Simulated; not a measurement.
# CoGa11O17: results and run times by method

The system is a supercell of composition CoGa11O17 with a charge of −1 per cell. A run at the r²SCAN level (29 atoms, 1×1×1 shifted k mesh) needed 85 s, on 8 threads of an Arm Neoverse V1. Every run below took under five minutes.

Cell: 29 atoms, edges of 9.250, 5.877 and 6.416 Å, angles of 103.3°, 103.9° and 90°, 11.34 Å³ per atom. Single points with forces, computed with an electronic-structure code. Settings: a 1×1×1 shifted k mesh; spin-polarised; total moment held. Each one ran with 8 threads of an Arm Neoverse V1.
- LDA (plane waves to 420 eV with PAW (an earlier set)): 7.7 s; gap 0.43 eV, largest force 0.349 eV/Å, net moment 1.00 μB
- PBE (plane waves to 550 eV with PAW (an earlier set)): 23 s; gap 0.83 eV, largest force 0.008 eV/Å, net moment 1.00 μB
- r²SCAN (plane waves to 500 eV with PAW (an earlier set)): 85 s; gap 1.66 eV, net moment 1.00 μB

No ratio to PBE is drawn for r²SCAN, since the runs differ in settings.

The r²SCAN run was launched with `dft run input.yaml --threads 8 --pin off --max-ram 19783MiB --backend cpu --events-out ev --progress --plain --runs-dir out`.

Times are wall-clock times, each measured once on a host shared with other jobs, which makes it rough. The times of the program are those of a development build of December 2026. With spin, its times can include a search for a lower state. Gaps lie between the cell's highest filled and lowest empty level on the k mesh. The 1×1×1 mesh is coarse, and a denser one would cost more. Some runs may not have reached the lowest state. Results belong to these settings; their convergence is not shown here.
